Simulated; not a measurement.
Timings for C4H3ClF2O: HF and r²SCAN

C4H3ClF2O (SMILES O=CC(CF)=C(F)Cl) has 11 atoms, and is taken here as neutral and with spin multiplicity 1. A run at the r²SCAN-D4/def2-SVP level (131 basis functions) took 1.9 s, on 4 threads of an Arm Neoverse V1. Every run below took under ten seconds.

Neighbour distances include: C–Cl 1.69 Å, C–F 1.34 to 1.37 Å, C–O 1.20 Å, C–C 1.34 to 1.51 Å. Single points, run with an electronic-structure code. Each one ran with 4 threads of an Arm Neoverse V1.

Method     Basis                     Energy (hartree)  Wall time  Notes
r²SCAN-D4  def2-SVP (131 functions)  −888.58087        1.9 s      no search from other starts
HF         STO-3G (47 functions)     −875.78136        0.20 s

No ratio is drawn from the two times, since the runs differ in settings.

The r²SCAN-D4/def2-SVP run was launched with:
    dft run input.yaml --threads 4 --pin off --max-ram 7830MiB --events-out events.jsonl --progress --plain --runs-dir runs

Each time is the wall time of a single run on a shared host, where other jobs can slow it. The times of the program are those of a development build of December 2026. Unless noted, its times include a search for a lower state from other starts. The results hold for the settings shown, and need not be converged.
